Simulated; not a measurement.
# C5H7PS: results and run times by method

C5H7PS (SMILES Cc1csc(C)p1) has 14 atoms, and is taken here as neutral and with spin multiplicity 1. A run at the CCSD(T)/def2-SVP level (141 basis functions) needed 24 s, on 4 threads of an Arm Neoverse V1.

Neighbour distances: C–S 1.72 to 1.73 Å, C–P 1.73 to 1.80 Å, C–C 1.37 to 1.51 Å, C–H 1.09 to 1.10 Å. Single points, computed with an electronic-structure code. Each run used 4 threads of an Arm Neoverse V1.

| Method | Basis | Energy (hartree) | Correlation energy (hartree) | Wall time | Notes |
| --- | --- | --- | --- | --- | --- |
| MP2 | def2-TZVPP (337 functions) | −932.90726 | −1.15377 | 11 s | 15 frozen orbitals |
| CCSD(T) | def2-SVP (141 functions) | −932.31624 | −1.03330 | 24 s | 15 frozen orbitals |

No ratio is drawn from the two times, since the runs differ in settings.

Another geometry was used too. Neighbour distances: C–S 1.72 to 1.73 Å, C–P 1.71 to 1.78 Å, C–C 1.35 to 1.50 Å, C–H 1.08 to 1.09 Å. Single point, run with an electronic-structure code. Settings: def2-SVP (141 functions); no search from other starts. r²SCAN-D4 took 2.1 s on 4 threads of an Arm Neoverse V1. Result: energy −933.74386 hartree.

The CCSD(T)/def2-SVP run was launched with `dft run input.yaml --threads 4 --pin off --max-ram 7830MiB --events-out events.jsonl --progress --plain --runs-dir runs`.

Each time is the wall time of a single run on a host shared with other jobs, which makes it rough. The times of the program are those of a development build of December 2026. Unless noted, its times include a search for a lower state from other starts. The results hold for the settings shown, and need not be converged.
